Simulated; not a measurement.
C4H4 at 2 levels of theory: results, times and hardware

C4H4 (SMILES C=C1C=C1) has 8 atoms, and is taken here as neutral and with spin multiplicity 3, which need not be its ground state. A run at the PBE-QIDH/aug-cc-pVDZ level (128 basis functions) took 4.4 s, on 2 threads of an Arm Neoverse V1.

Neighbour distances: C–C 1.31 to 1.43 Å, C–H 1.08 Å. Single point, computed with an electronic-structure code. Settings: aug-cc-pVDZ (128 functions); unrestricted; scalar-relativistic. PBE-QIDH (4 frozen orbitals) took 4.4 s on 2 threads of an Arm Neoverse V1. Result: energy −154.39527 hartree.

Another geometry was used too. Neighbour distances: C–C 1.31 to 1.45 Å, C–H 1.06 to 1.08 Å. Single point, computed with an electronic-structure code. Settings: def2-SVP (76 functions); unrestricted; no search from other starts. r²SCAN-D4 took 6.6 s on 1 thread of an AMD EPYC (Zen 3). Result: energy −154.37489 hartree.

The PBE-QIDH/aug-cc-pVDZ run was launched with:
    dft run in.yaml --threads 2 --pin off --events-out ev --progress --plain --max-ram 4352MiB

Each time is the wall time of a single run on a shared host, where other jobs can slow it. The times of the program are those of a development build of December 2026. Unless noted, its times include a search for a lower state from other starts. Results belong to these settings; their convergence is not shown here.
